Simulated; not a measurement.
# C2H9BOSi at 11 levels of theory: results, times and hardware

C2H9BOSi (SMILES CBC[SiH2]O) has 14 atoms, and is taken here as neutral and with spin multiplicity 1. A run at the CCSD(T)/def2-TZVPP level (292 basis functions) took 3.8 min, on 4 threads of a virtual AMD Turin.

Neighbour distances include: Si–O 1.65 Å, Si–C 1.87 Å, B–C 1.55 to 1.56 Å, Si–H 1.49 Å. Single points, computed with an electronic-structure code. Hardware for each run: 4 threads of a virtual AMD Turin.

| Method | Basis | Energy (hartree) | Correlation energy (hartree) | HOMO–LUMO gap (eV) | Dipole (D) | Wall time | Notes |
| --- | --- | --- | --- | --- | --- | --- | --- |
| BLYP-D4 | def2-TZVPP (292 functions) | −471.26331 | – | 5.33 | – | 3.3 s |  |
| revPBE-D4 | def2-TZVPP (292 functions) | −471.23498 | – | 5.31 | – | 3.0 s |  |
| B97M-V | def2-TZVPP (292 functions) | −471.24991 | – | 5.99 | – | 9.5 s |  |
| r²SCAN-D4 | def2-TZVPP (292 functions) | −471.19957 | – | 5.97 | 0.89 | 6.0 s | also forces |
| CAM-B3LYP-D4 | def2-TZVPP (292 functions) | −471.25620 | – | 10.23 | – | 6.0 s |  |
| HSE06-D4 | def2-TZVPP (292 functions) | −470.97738 | – | 6.90 | – | 4.7 s |  |
| PBE0-D4 | def2-TZVPP (292 functions) | −470.99543 | – | 7.69 | – | 4.8 s |  |
| PBE-QIDH | def2-TZVPP (292 functions) | −470.88144 | – | – | – | 8.6 s | 9 frozen orbitals |
| MP2 | def2-QZVPP (568 functions) | −470.49720 | −0.87827 | – | – | 33 s | 9 frozen orbitals |
| RPA@PBE | def2-TZVPP (292 functions) | −470.94684 | −1.40117 | – | – | 7.0 s | 9 frozen orbitals |
| CCSD(T) | def2-TZVPP (292 functions) | −470.50751 | −0.90672 | – | – | 3.8 min | 9 frozen orbitals |

On like hardware and at like settings, PBE-QIDH/def2-TZVPP took about 2.6 times as long as BLYP-D4/def2-TZVPP, RPA@PBE/def2-TZVPP about 2.2 times and CCSD(T)/def2-TZVPP about 71 times. No ratio to BLYP-D4/def2-TZVPP is drawn for r²SCAN-D4/def2-TZVPP or MP2/def2-QZVPP, since the runs differ in settings.

Each time is the wall time of a single run on a host shared with other jobs, which makes it rough. The program was a development build of December 2026, and later builds may differ in speed. Unless noted, its times include a search for a lower state from other starts. The results hold for the settings shown, and need not be converged.
